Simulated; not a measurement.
# How long does PBE0 take for WN2H2ClF?

WN2H2ClF has 7 atoms, and is taken here as neutral and with spin multiplicity 3, which need not be its ground state. A run at the PBE0/def2-TZVPD level (221 basis functions) finished in 24 s, on 2 threads of an Intel Xeon 6975P-C (Granite Rapids). Every run below took under a minute.

Neighbour distances: W–Cl 2.29 Å, W–F 1.87 Å, W–N 1.74 Å, N–H 1.02 Å. Single point, run with an electronic-structure code. Settings: def2-TZVPD (221 functions); unrestricted; core potential. PBE0 took 24 s on 2 threads of an Intel Xeon 6975P-C (Granite Rapids). Result: energy −737.58993 hartree.

Another geometry was used too. Neighbour distances: W–Cl 2.28 Å, W–F 1.87 Å, W–N 1.74 Å, N–H 1.01 Å. Single point with forces, run with an electronic-structure code. Settings: def2-mTZVP (121 functions); unrestricted; density fitting; core potential. B97M-V took 24 s on 4 threads of an Arm Neoverse V1. Result: energy −737.74489 hartree, dipole 3.78 D.

The PBE0/def2-TZVPD run was launched with `dft run input.yaml --threads 2 --pin off --max-ram 5220MiB --events-out events.jsonl --progress --plain --runs-dir runs`.

Each time is the wall time of a single run on a shared host, where other jobs can slow it. The times of the program are those of a development build of December 2026. Unless noted, its times include a search for a lower state from other starts. Results belong to these settings; their convergence is not shown here.
